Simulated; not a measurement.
# What PBE and MP2 cost for SnOCl3

SnOCl3 has 5 atoms, and is taken here as neutral and with spin multiplicity 2. A run at the MP2/def2-SVP level (94 basis functions) needed 39 s, on 1 thread of an Arm Neoverse N1. Every run below took under five minutes.

Neighbour distances: Sn–Cl 2.32 Å, Sn–O 2.00 Å. Single points, run with an electronic-structure code. Settings: def2-SVP (94 functions); unrestricted; core potential. Each one ran with 1 thread of an Arm Neoverse N1.
- PBE: 47 s; energy −1669.03264 hartree
- r²SCAN: 2.3 min; energy −1669.64314 hartree
- HF: 40 s; energy −1666.30193 hartree
- B3LYP: 50 s; energy −1669.78480 hartree
- PBE0-D4: 43 s; energy −1669.16021 hartree
- MP2 (20 frozen orbitals): 39 s; energy −1666.93346 hartree, correlation energy −0.63153 hartree

No ratio to PBE is drawn for the higher levels, because of searches for a lower state.

The MP2 run was launched with `dft run job.yaml --threads 1 --pin off --max-ram 3480MiB --events-out events.jsonl --progress --plain --runs-dir runs`.

Each time is the wall time of a single run on a host shared with other jobs, which makes it rough. The program was a development build of December 2026, and later builds may differ in speed. Unless noted, its times include a search for a lower state from other starts. The results hold for the settings shown, and need not be converged.
